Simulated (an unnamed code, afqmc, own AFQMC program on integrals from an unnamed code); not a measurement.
# How long does CCSDT(Q) take for AlGeN?

AlGeN has 3 atoms, and is taken here as neutral and with spin multiplicity 3, which need not be its ground state. A run at the CCSDT(Q)/cc-pVDZ level (59 basis functions) finished in 4.7 min in the unnamed code, on 1 thread of an Arm Neoverse N1.

Neighbour distances: Al–Ge 2.63 Å, Ge–N 1.81 Å. The geometry need not be a minimum. Single points, computed with the unnamed code. Each one ran with 1 thread of an Arm Neoverse N1.

| Method | Basis | Energy (hartree) | Correlation energy (hartree) | Wall time | Notes |
| --- | --- | --- | --- | --- | --- |
| PBE | cc-pVDZ (59 functions) | −2373.49421 | – | 44 s | unrestricted |
| r²SCAN | cc-pVDZ (59 functions) | −2373.92952 | – | 2.7 min | unrestricted |
| HF | cc-pVDZ (59 functions) | −2371.59812 | – | 28 s | unrestricted |
| B3LYP | cc-pVDZ (59 functions) | −2374.06366 | – | 24 s | unrestricted |
| PBE0 | cc-pVDZ (59 functions) | −2373.55706 | – | 15 s | unrestricted |
| ωB97M-V | cc-pVDZ (59 functions) | −2373.84923 | – | 1.9 min | unrestricted |
| B2PLYP | cc-pVDZ (59 functions) | −2373.40551 | – | 65 s | 20 frozen orbitals; unrestricted |
| MP2 | 6-31G (51 functions) | −2371.34147 | −0.12743 | 27 s | 20 frozen orbitals; restricted open-shell; also forces |
| RPA@PBE | cc-pVDZ (59 functions) | −2371.98555 | −0.47126 | 60 s | 20 frozen orbitals; unrestricted |
| SC-NEVPT2(6,6) | STO-3G (32 functions) | −2344.47520 | – | 1.2 s | restricted open-shell; no search from other starts |
| CCSD(T) | cc-pVDZ (59 functions) | −2371.86845 | −0.31748 | 2.4 min | 20 frozen orbitals; restricted open-shell |
| CCSDT(Q) | cc-pVDZ (59 functions) | −2371.88077 | −0.32980 | 4.7 min | 20 frozen orbitals; restricted open-shell |

No ratio to PBE/cc-pVDZ is drawn for the higher levels, because of different settings or searches for a lower state. ⟨S²⟩ of the unrestricted determinant reaches 2.98, against 2.00 for a pure spin state. CCSDT(Q)/cc-pVDZ lies 12.32 millihartree below CCSD(T)/cc-pVDZ. The T1 diagnostic reaches 0.062, so coupled cluster is less dependable here than usual.

Another geometry was used too. Neighbour distances: Ge–N 1.79 Å. No bond of normal length joins Al and GeN, which come within 7.20 Å. The geometry need not be a minimum. Single point, run with afqmc (an in-house AFQMC program). Settings: cc-pVDZ (59 functions); unrestricted; 12 correlated electrons; integrals made beforehand. AFQMC/HF (phaseless, with the HF trial state; statistical error 5.29 millihartree) result: energy −2371.83518 hartree.

The CCSDT(Q)/cc-pVDZ run was launched with `dft run in.yaml --threads 1 --pin off --events-out ev --progress --plain --max-ram 2393MiB`.

Each time is the wall time of a single run on a host shared with other jobs, which makes it rough. The unnamed code was a development build of December 2026, and later builds may differ in speed. Unless noted, its times include a search for a lower state from other starts. Results belong to these settings; their convergence is not shown here.
